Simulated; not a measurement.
# The cost of calculations on Ca2GeTe3

The system is a crystal of composition Ca2GeTe3. A run at the r²SCAN level (6 atoms, 8×8×8 k mesh) took 43 s, on 2 threads of an Arm Neoverse V1.

Cell: 6 atoms, space group I4/mmm, edges of 9.951 Å, angles of 154.3°, 154.3° and 36.6°, 30.77 Å³ per atom. Single points with forces, stress and bands on a path, computed with an electronic-structure code. Settings: an 8×8×8 k mesh; no spin polarisation. Hardware for each run: 2 threads of an Arm Neoverse V1.
- PBE (plane waves to 420 eV with PAW): 23 s; gap 1.09 eV, pressure 0.4 GPa, largest force 0.011 eV/Å
- r²SCAN (plane waves to 500 eV with PAW): 43 s; gap 1.15 eV, pressure 0.0 GPa, largest force 0.002 eV/Å

No ratio is drawn from the two times, since the runs differ in settings.

The r²SCAN run was launched with `dft run input.yaml --threads 2 --pin off --max-ram 3686MiB --backend cpu --events-out ev --progress --plain --runs-dir out`.

Times are wall-clock times, each measured once on a host shared with other jobs, which makes it rough. The program was a development build of December 2026, and later builds may differ in speed. Gaps are read on the k mesh, which can miss the band edges. Results belong to these settings; their convergence is not shown here.
